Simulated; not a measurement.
# How long does CCSDT(Q) take for GeSiS?

GeSiS has 3 atoms, and is taken here with a charge of +1 and with spin multiplicity 4, which need not be its ground state. A run at the CCSDT(Q)/cc-pVDZ level (63 basis functions) needed 3.0 min, on 1 thread of an Arm Neoverse N1. Every run below took under five minutes.

Neighbour distances: Ge–Si 2.31 Å, Si–S 1.94 Å. Single points, computed with an electronic-structure code. Each one ran with 1 thread of an Arm Neoverse N1.

| Method | Basis | Energy (hartree) | Correlation energy (hartree) | Wall time | Notes |
| --- | --- | --- | --- | --- | --- |
| BLYP | cc-pVDZ (63 functions) | −2764.34934 | – | 29 s | unrestricted |
| PBE | cc-pVDZ (63 functions) | −2763.65360 | – | 32 s | unrestricted |
| r²SCAN | cc-pVDZ (63 functions) | −2764.21143 | – | 39 s | unrestricted; also forces |
| HF | cc-pVDZ (63 functions) | −2761.46985 | – | 15 s | unrestricted |
| B3LYP | cc-pVDZ (63 functions) | −2764.35201 | – | 29 s | unrestricted |
| BHLYP | cc-pVDZ (63 functions) | −2764.25605 | – | 22 s | unrestricted |
| ωB97M-V | cc-pVDZ (63 functions) | −2764.11723 | – | 68 s | unrestricted; also forces |
| B2PLYP | cc-pVDZ (63 functions) | −2763.59550 | – | 35 s | 24 frozen orbitals; unrestricted |
| MP2 | cc-pVDZ (63 functions) | −2761.68813 | −0.21828 | 24 s | 24 frozen orbitals; unrestricted; also forces |
| RPA@PBE | cc-pVDZ (63 functions) | −2761.86508 | −0.45974 | 49 s | 24 frozen orbitals; unrestricted |
| FIC-NEVPT4(SD)(7,6) | STO-3G (36 functions) | −2730.36741 | – | 4.7 s | frozen core; restricted open-shell; no search from other starts |
| CCSD(T) | cc-pVDZ (63 functions) | −2761.74915 | −0.29322 | 72 s | 24 frozen orbitals; restricted open-shell; also forces |
| CCSDT | STO-3G (36 functions) | −2730.38250 | −0.13816 | 21 s | 24 frozen orbitals; restricted open-shell |
| CCSDT(Q) | cc-pVDZ (63 functions) | −2761.75379 | −0.29410 | 3.0 min | 24 frozen orbitals; unrestricted |

No ratio to PBE/cc-pVDZ is drawn for the higher levels, because of different settings or searches for a lower state. Some correlated runs don't start from the lowest Hartree–Fock determinant. The T1 diagnostic reaches 0.050, so coupled cluster is less dependable here than usual.

The CCSDT(Q)/cc-pVDZ run was launched with `dft run in.yaml --threads 1 --pin off --events-out ev --progress --plain --max-ram 2393MiB`.

Each time is the wall time of a single run on a shared host, where other jobs can slow it. The program was a development build of December 2026, and later builds may differ in speed. Unless noted, its times include a search for a lower state from other starts. Results belong to these settings; their convergence is not shown here.
